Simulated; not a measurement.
# Al2N2: results and run times by method

Al2N2 has 4 atoms, and is taken here as neutral and with spin multiplicity 3, which need not be its ground state. A run at the CCSD(T)/def2-TZVPP level (146 basis functions) took 11 s, on 4 threads of an Intel Xeon Platinum 8581C (Emerald Rapids), building on an earlier run. Every run below took under a minute.

Neighbour distances: Al–N 2.06 Å, N–N 1.28 Å. Single points, computed with an electronic-structure code. Settings: unrestricted; no search from other starts; started from an earlier run. Hardware for each run: 4 threads of an Intel Xeon Platinum 8581C (Emerald Rapids).

| Method | Basis | Energy (hartree) | Correlation energy (hartree) | Wall time | Notes |
| --- | --- | --- | --- | --- | --- |
| LDA | def2-TZVP (136 functions) | −591.37602 | – | 0.50 s |  |
| PBE-D4 | def2-TZVP (136 functions) | −593.95607 | – | 0.90 s |  |
| r²SCAN-D4 | def2-TZVP (136 functions) | −594.22151 | – | 1.8 s |  |
| HF | def2-TZVP (136 functions) | −592.72502 | – | 1.3 s |  |
| PBE0-D4 | def2-TZVP (136 functions) | −593.98753 | – | 1.1 s |  |
| r²SCAN0-D4 | def2-TZVP (136 functions) | −594.19207 | – | 2.1 s |  |
| ωB97M-V | def2-TZVP (136 functions) | −594.29002 | – | 2.6 s |  |
| MP2 | def2-TZVP (136 functions) | −593.19765 | −0.47262 | 1.0 s | 12 frozen orbitals |
| RPA@PBE | def2-TZVP (136 functions) | −593.47502 | −0.80074 | 1.2 s | 12 frozen orbitals |
| CCSD(T) | def2-TZVPP (146 functions) | −593.25261 | −0.52723 | 11 s | 12 frozen orbitals |

No ratio to PBE-D4/def2-TZVP is drawn for the higher levels, because of different settings or a start from an earlier run.

The CCSD(T)/def2-TZVPP run was launched with `dft run in.yaml --threads 4 --pin off --events-out ev --progress --plain --max-ram 3916MiB`.

Times are wall-clock times, each measured once on a host shared with other jobs, which makes it rough. The times of the program are those of a development build of December 2026. Results belong to these settings; their convergence is not shown here.
